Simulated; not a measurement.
# The cost of calculations on GaAl5

GaAl5 has 6 atoms, and is taken here as neutral and with spin multiplicity 3, which need not be its ground state. A run at the PBE0-D4/def2-TZVP level (233 basis functions) took 47 s, on 4 threads of an Arm Neoverse V2. Every run below took under a minute.

Neighbour distances: Ga–Al 2.50 to 2.59 Å, Al–Al 2.52 to 2.84 Å. Single points, computed with an electronic-structure code. Settings: def2-TZVP (233 functions); unrestricted; no search from other starts. Each one ran with 4 threads of an Arm Neoverse V2.

| Method | Energy (hartree) | Wall time | Notes |
| --- | --- | --- | --- |
| PBE-D4 | −3136.08762 | 18 s | started from an earlier run |
| r²SCAN-D4 | −3136.87268 | 53 s | started from an earlier run |
| PBE0-D4 | −3136.20786 | 47 s |  |

No ratio to PBE-D4 is drawn for r²SCAN-D4 or PBE0-D4, because of different settings or a start from an earlier run.

The PBE0-D4 run was launched with `dft run in.yaml --threads 4 --pin off --events-out ev --progress --plain --max-ram 4787MiB`.

Each time is the wall time of a single run on a host shared with other jobs, which makes it rough. The program was a development build of December 2026, and later builds may differ in speed. The results hold for the settings shown, and need not be converged.
